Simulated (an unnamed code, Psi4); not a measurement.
# How long does MP3 take for CH3FZn?

CH3FZn has 6 atoms, and is taken here as neutral and with spin multiplicity 3, which need not be its ground state. A run at the MP3/def2-SVPD level (101 basis functions) needed 20 s in Psi4, on 1 thread of an Intel Xeon 6975P-C (Granite Rapids).

Neighbour distances: Zn–F 1.77 Å, Zn–C 1.92 Å, C–H 1.10 Å. Single points, computed with the unnamed code. Settings: def2-TZVP (128 functions); unrestricted; no search from other starts. Each one ran with 4 threads of an Intel Xeon at 2.5 GHz.

| Method | Energy (hartree) | Notes |
| --- | --- | --- |
| PBE-D4 | −1918.60914 | started from an earlier run |
| r²SCAN-D4 | −1918.94485 | started from an earlier run |
| PBE0-D4 | −1918.62543 |  |

No ratio to PBE-D4 is drawn for r²SCAN-D4 or PBE0-D4, because of different settings or a start from an earlier run.

Another geometry was used too. Neighbour distances: Zn–F 1.72 Å, Zn–C 1.99 Å, C–H 1.08 Å. Single points, run with Psi4 1.11. Settings: def2-SVPD (101 functions); unrestricted. Each run used 1 thread of an Intel Xeon 6975P-C (Granite Rapids).

| Method | Energy (hartree) | Correlation energy (hartree) | Wall time | Notes |
| --- | --- | --- | --- | --- |
| DSD-PBEP86 | −1917.52491 | – | 35 s | 7 frozen orbitals; density fitting for correlation |
| MP3 | −1916.89902 | −0.69194 | 20 s | 7 frozen orbitals |

No ratio is drawn from the two times, since the runs differ in settings.

The MP3/def2-SVPD run was launched with `psi4 --qcschema ch3fzn.json -n 1 --memory 1600MB`.

Times are wall-clock times, each measured once on a shared host, where other jobs can slow it. The results hold for the settings shown, and need not be converged.
